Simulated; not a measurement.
# Mg8Al16O31Br at 2 levels of theory: results, times and hardware

The system is a supercell of composition Mg8Al16O31Br. A run at the HSE06 level (56 atoms, 1×1×1 shifted k mesh) took 50 s, on one NVIDIA H100 GPU and 2 threads of an AMD EPYC 7R13 (Zen 3).

Cell: 56 atoms, edges of 8.106 Å, angles of 90°, 9.51 Å³ per atom. Single points with forces, populations and analysis of states, computed with an electronic-structure code. Settings: a 1×1×1 shifted k mesh; spin-polarised; symmetry off. Each run used one NVIDIA H100 GPU and 2 threads of an AMD EPYC 7R13 (Zen 3).

| Method | Basis | Gap (eV) | Largest force (eV/Å) | Net moment (μB) | Wall time |
| --- | --- | --- | --- | --- | --- |
| r²SCAN | PAW, 500 eV | 0.08 | 0.175 | 0.97 | 13 s |
| HSE06 | PAW, 420 eV | 0.47 | 0.195 | 1.00 | 50 s |

No ratio is drawn from the two times, since the runs differ in settings. At one k point in this cell, the results of HSE06 may be off.

The HSE06 run was launched with `dft run in.yaml --threads 2 --pin off --max-ram 19000MiB --runs-dir r --events-out ev --progress --plain --backend cuda --devices 0, --max-vram 18GiB`.

Each time is the wall time of a single run on a host shared with other jobs, which makes it rough. Other jobs may have used the GPU too. The times of the program are those of a development build of December 2026. With spin, its times can include a search for a lower state. Gaps lie between the cell's highest filled and lowest empty level on the k mesh. The 1×1×1 mesh is coarse, and a denser one would cost more. The results hold for the settings shown, and need not be converged.
